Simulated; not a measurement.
# The cost of calculations on Ta2NiP4

The system is a crystal of composition Ta2NiP4. A run at the r²SCAN level (7 atoms, 8×8×8 k mesh) finished in 47 s, on 1 thread of an Arm Neoverse V1. Every run below took under five minutes.

Cell: 7 atoms, space group I4/mmm, edges of 5.196 Å, angles of 112.6°, 112.6° and 103.4°, 15.29 Å³ per atom. Single points with forces and stress, run with an electronic-structure code. Settings: an 8×8×8 k mesh; no spin polarisation. Each run used 1 thread of an Arm Neoverse V1.
- PBE (plane waves to 420 eV with PAW; also bands on a path, DOS, Bader charges, populations and fields on a grid): 2.3 min; no gap, pressure 0.0 GPa
- r²SCAN (plane waves to 500 eV with PAW): 47 s; no gap, pressure −2.2 GPa

No cost ratio is given, since the runs differ in settings.

The r²SCAN run was launched with `dft run input.yaml --threads 1 --pin off --max-ram 2560MiB --backend cpu --events-out ev --progress --plain --runs-dir out`.

Each time is the wall time of a single run on a shared host, where other jobs can slow it. The times of the program are those of a development build of December 2026. Results belong to these settings; their convergence is not shown here.
